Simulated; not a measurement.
# AlGeH4F at 2 levels of theory: results, times and hardware

AlGeH4F has 7 atoms, and is taken here with a charge of −1 and with spin multiplicity 2. A run at the ωB97M-V/aug-cc-pVDZ level (122 basis functions) took 2.7 min, on 2 threads of an Arm Neoverse V1.

Neighbour distances: Al–Ge 2.49 Å, Ge–F 1.76 Å, Ge–H 1.55 Å, Al–H 1.58 to 1.59 Å. Single points with forces, computed with an electronic-structure code. Each one ran with 2 threads of an Arm Neoverse V1.
- BLYP (aug-pcseg-2, 247 functions; unrestricted): 1.9 min; energy −2421.87823 hartree
- ωB97M-V (aug-cc-pVDZ, 122 functions; restricted open-shell): 2.7 min; energy −2421.52702 hartree

No cost ratio is given, since the runs differ in settings.

The ωB97M-V/aug-cc-pVDZ run was launched with `dft run in.yaml --threads 2 --pin off --events-out ev --progress --plain --max-ram 4352MiB`.

Times are wall-clock times, each measured once on a host shared with other jobs, which makes it rough. The times of the program are those of a development build of December 2026. Unless noted, its times include a search for a lower state from other starts. The results hold for the settings shown, and need not be converged.
